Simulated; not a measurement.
# Timings for AlSi2H5F2: HF and r²SCAN

AlSi2H5F2 has 10 atoms, and is taken here as neutral and with spin multiplicity 1. A run at the r²SCAN-D4/def2-SVP level (107 basis functions) took 1.6 s, on 1 thread of an AMD EPYC 9R45 (Zen 5). Every run below took under ten seconds.

Neighbour distances include: Si–Si 2.29 Å, Si–F 1.80 Å, Al–F 1.68 to 1.82 Å, Si–H 1.47 to 1.50 Å. Single points, run with an electronic-structure code. Each run used 1 thread of an AMD EPYC 9R45 (Zen 5).

| Method | Basis | Energy (hartree) | HOMO–LUMO gap (eV) | Wall time | Notes |
| --- | --- | --- | --- | --- | --- |
| r²SCAN-D4 | def2-SVP (107 functions) | −1023.56589 | 1.82 | 1.6 s | no search from other starts |
| HF | STO-3G (42 functions) | −1009.21514 | – | 0.18 s |  |

No ratio is drawn from the two times, since the runs differ in settings.

The r²SCAN-D4/def2-SVP run was launched with `dft run input.yaml --threads 1 --pin off --max-ram 2610MiB --events-out events.jsonl --progress --plain --runs-dir runs`.

Each time is the wall time of a single run on a host shared with other jobs, which makes it rough. The program was a development build of December 2026, and later builds may differ in speed. Unless noted, its times include a search for a lower state from other starts. The results hold for the settings shown, and need not be converged.
